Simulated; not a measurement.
# CH7AlBFSi: results and run times by method

CH7AlBFSi (SMILES CB(F)[SiH2][AlH2]) has 12 atoms, and is taken here as neutral and with spin multiplicity 1. A run at the CCSD(T)/def2-TZVPP level (275 basis functions) finished in 2.2 min, on 4 threads of an Arm Neoverse V2. Every run below took under five minutes.

Neighbour distances include: Al–Si 2.45 Å, B–Si 2.03 Å, B–F 1.33 Å, B–C 1.56 Å. Single points, computed with an electronic-structure code. Each run used 4 threads of an Arm Neoverse V2.

| Method | Basis | Energy (hartree) | Correlation energy (hartree) | HOMO–LUMO gap (eV) | Dipole (D) | Wall time | Notes |
| --- | --- | --- | --- | --- | --- | --- | --- |
| PBE-D4 | def2-TZVPP (275 functions) | −698.56593 | – | 3.24 | 1.09 | 2.4 s | also forces |
| r²SCAN-D4 | def2-TZVPP (275 functions) | −698.91023 | – | 3.68 | 1.13 | 4.2 s | also forces |
| PBE0-D4 | def2-TZVPP (275 functions) | −698.63446 | – | 5.06 | – | 2.8 s |  |
| ωB97M-V | def2-TZVPP (275 functions) | −698.93407 | – | 8.69 | 1.09 | 11 s | also forces |
| ωB97X-V | def2-TZVPP (275 functions) | −698.91305 | – | 9.18 | – | 7.5 s |  |
| B2PLYP | def2-TZVPP (275 functions) | −698.68713 | – | – | – | 5.0 s | 13 frozen orbitals |
| MP2 | def2-QZVPP (521 functions) | −697.84544 | −0.78152 | – | – | 19 s | 13 frozen orbitals |
| CCSD(T) | def2-TZVPP (275 functions) | −697.85234 | −0.81156 | – | – | 2.2 min | 13 frozen orbitals |

On like hardware and at like settings, r²SCAN-D4/def2-TZVPP took about 1.8 times as long as PBE-D4/def2-TZVPP, and ωB97M-V/def2-TZVPP about 4.7 times. No ratio to PBE-D4/def2-TZVPP is drawn for the other higher levels, since the runs differ in settings.

The CCSD(T)/def2-TZVPP run was launched with `dft run in.yaml --threads 4 --pin off --events-out ev --progress --plain --max-ram 10444MiB`.

Times are wall-clock times, each measured once on a host shared with other jobs, which makes it rough. The times of the program are those of a development build of December 2026. Unless noted, its times include a search for a lower state from other starts. The results hold for the settings shown, and need not be converged.
